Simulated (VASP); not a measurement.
# Timings for IrPdSi4: PBE and r²SCAN

The system is a crystal of composition IrPdSi4. A run at the r²SCAN level (6 atoms, 12×12×12 k mesh) took 56 min in VASP, with 1 MPI rank on an Intel Xeon.

Cell: 6 atoms, space group R-3m, edges of 7.032 Å, angles of 33.7°, 15.88 Å³ per atom. Single points with forces, stress and fields on a grid, run with VASP 6.6.1. Settings: a 12×12×12 k mesh; no spin polarisation.
- PBE (plane waves to 500 eV with PAW (Ir, Pd, Si)): 17 min with 1 MPI rank on an AMD EPYC (Zen 5); no gap, pressure 0.0 GPa, largest force 0.012 eV/Å
- r²SCAN (plane waves to 550 eV with PAW (Ir, Pd, Si)): 56 min with 1 MPI rank on an Intel Xeon; no gap, pressure −3.7 GPa, largest force 0.039 eV/Å

No ratio is drawn from the two times, since the runs differ in hardware and settings. The time of r²SCAN includes a first step with PBE, which took 15 min.

Each step of the r²SCAN run was launched with `mpirun -np 1 vasp_std > vasp.out`.

Times are wall-clock times, each measured once on a shared host, where other jobs can slow it. The results hold for the settings shown, and need not be converged.
